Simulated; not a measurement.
# How long does RPA@PBE take for Co5?

Co5 has 5 atoms, and is taken here as neutral and with spin multiplicity 10, which need not be its ground state. A run at the RPA@PBE/def2-TZVP level (225 basis functions) needed 35 s, on 4 threads of an Arm Neoverse V2, building on an earlier run. Every run below took under five minutes.

Neighbour distances: Co–Co 2.11 to 2.29 Å. Single points, run with an electronic-structure code. Settings: unrestricted; no search from other starts. Hardware for each run: 4 threads of an Arm Neoverse V2.

| Method | Basis | Energy (hartree) | Correlation energy (hartree) | Dipole (D) | Wall time | Notes |
| --- | --- | --- | --- | --- | --- | --- |
| PBE-D4 | def2-TZVP (225 functions) | −6912.80923 | – | – | 39 s | started from an earlier run |
| r²SCAN-D4 | def2-TZVP (225 functions) | −6913.81438 | – | 0.82 | 3.8 min | started from an earlier run; also forces |
| HF | 6-31G (135 functions) | −6905.62505 | – | – | 44 s |  |
| B3LYP-D4 | 6-31G (135 functions) | −6912.91287 | – | – | 2.1 min |  |
| PBE0-D4 | def2-TZVP (225 functions) | −6912.63931 | – | – | 3.3 min | started from an earlier run |
| MP2 | def2-TZVP (225 functions) | −6909.46071 | −2.89827 | – | 4.0 min | 25 frozen orbitals; started from an earlier run |
| RPA@PBE | def2-TZVP (225 functions) | −6910.23308 | −4.82178 | – | 35 s | 25 frozen orbitals; started from an earlier run |

At the same numerical settings on the same kind of machine, B3LYP-D4/6-31G took about 2.8 times as long as HF/6-31G. No ratio to HF/6-31G is drawn for PBE0-D4/def2-TZVP, MP2/def2-TZVP or RPA@PBE/def2-TZVP, since the runs differ in settings. ⟨S²⟩ of the unrestricted determinant reaches 29.59, against 24.75 for a pure spin state.

The RPA@PBE/def2-TZVP run was launched with `dft run in.yaml --threads 4 --pin off --events-out ev --progress --plain --max-ram 4787MiB`.

Each time is the wall time of a single run on a shared host, where other jobs can slow it. The times of the program are those of a development build of December 2026. Results belong to these settings; their convergence is not shown here.
